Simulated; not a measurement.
# Timings for Y7In9O24: PBEsol and HSE06

The system is a periodic cell of composition Y7In9O24. A run at the HSE06 level (80 atoms, 1×1×1 k mesh) finished in 30 s, on one NVIDIA GB300 GPU and 8 threads of an Arm Neoverse V2.

Cell: 80 atoms, space group P1, edges of 10.338 Å, angles of 90°, 13.81 Å³ per atom. Single point with forces, populations and analysis of states, run with an electronic-structure code. Settings: plane waves to 420 eV with PAW; a 1×1×1 k mesh; no spin polarisation. HSE06 took 30 s on one NVIDIA GB300 GPU and 8 threads of an Arm Neoverse V2. Result: gap 3.86 eV, largest force 0.203 eV/Å.

Starting cell: 80 atoms, space group P1, edges of 10.330 Å, angles of 90°, 13.78 Å³ per atom. Relaxation of the atoms and part of the cell, computed with an electronic-structure code. Further output: populations. Settings: plane waves to 420 eV with PAW; a 1×1×1 shifted k mesh; no spin polarisation; symmetry off. PBEsol took 9.3 s on one NVIDIA GB300 GPU and 8 threads of an Arm Neoverse V2. Result: relaxed volume 13.81 Å³/atom, gap 2.92 eV.

The HSE06 run was launched with `dft run in.yaml --threads 8 --pin off --max-ram 118750MiB --runs-dir r --events-out ev --progress --plain --backend cuda --devices 0,`.

Each time is the wall time of a single run on a shared host, where other jobs can slow it. Other jobs may have used the GPU too. The times of the program are those of a development build of December 2026. Gaps are read on the k mesh, which can miss the band edges. Results belong to these settings; their convergence is not shown here.
